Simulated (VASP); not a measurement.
# Tc3Sn at 3 levels of theory: results, times and hardware

The system is a crystal of composition Tc3Sn. A run at the r²SCAN level (8 atoms, 6×6×6 k mesh) needed 10 min in VASP, with 1 MPI rank on an AMD EPYC (Zen 5).

Cell: 8 atoms, space group P6_3/mmc, edges of 5.653, 5.653 and 4.603 Å, angles of 90°, 90° and 120°, 15.93 Å³ per atom. Single points with forces and stress, computed with VASP 6.6.1. Settings: a 6×6×6 k mesh; no spin polarisation.

| Method | Basis | Gap (eV) | Pressure (GPa) | Largest force (eV/Å) | Wall time | Hardware | Notes |
| --- | --- | --- | --- | --- | --- | --- | --- |
| PBE | PAW (Sn_d, Tc_pv), 520 eV | none | −1.6 | 0.073 | 2.8 min | 1 MPI rank, AMD EPYC 9R45 (Zen 5) |  |
| PBEsol | PAW (Sn_d_GW, Tc_sv_GW), 550 eV | none | −10.4 | 0.084 | 14 min | 1 MPI rank, Intel Xeon Platinum 8259CL (Cascade Lake) | also fields on a grid |
| r²SCAN | PAW (Sn_d, Tc_pv), 520 eV | none | −5.3 | 0.020 | 10 min | 1 MPI rank, AMD EPYC (Zen 5) | also fields on a grid |

No ratio to PBE is drawn for r²SCAN, since the runs differ in hardware and settings. The time of r²SCAN includes a first step with PBE, which took 2.2 min.

Each step of the r²SCAN run was launched with `mpirun -np 1 vasp_std > vasp.out`.

Times are wall-clock times, each measured once on a shared host, where other jobs can slow it. Results belong to these settings; their convergence is not shown here.
